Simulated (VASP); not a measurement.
# The cost of calculations on Li17O6Cl5

The system is a periodic cell of composition Li17O6Cl5. A run at the r²SCAN level (28 atoms, 4×6×2 k mesh) took 15 min in VASP, on one NVIDIA H100 GPU and 4 MPI ranks on an AMD EPYC 7R13 (Zen 3).

Cell: 28 atoms, space group Pm, edges of 5.579, 3.836 and 16.743 Å, angles of 90°, 93.2° and 90°, 12.78 Å³ per atom. Single points with forces, stress and field gradients, computed with VASP 6.6.1. Settings: plane waves to 520 eV with PAW (Cl, Li_sv, O); a 4×6×2 k mesh; no spin polarisation.
- PBE: 50 min with 1 MPI rank on a virtual AMD Turin; gap 2.69 eV, largest force 0.069 eV/Å
- r²SCAN: 15 min on one NVIDIA H100 GPU and 4 MPI ranks on an AMD EPYC 7R13 (Zen 3); gap 2.99 eV, largest force 0.134 eV/Å

No ratio is drawn from the two times, since the runs differ in hardware and settings. The gap is 0.30 eV wider with r²SCAN than with PBE. The time of r²SCAN includes a first step with PBE, which took 4.6 min. A busy host probably lengthened the runs of PBE and r²SCAN.

Each step of the r²SCAN run was launched with `mpirun -np 4 vasp_std > vasp.out`.

Each time is the wall time of a single run on a host shared with other jobs, which makes it rough. Other jobs may have used the GPU too. Gaps are read on the k mesh, which can miss the band edges. Results belong to these settings; their convergence is not shown here.
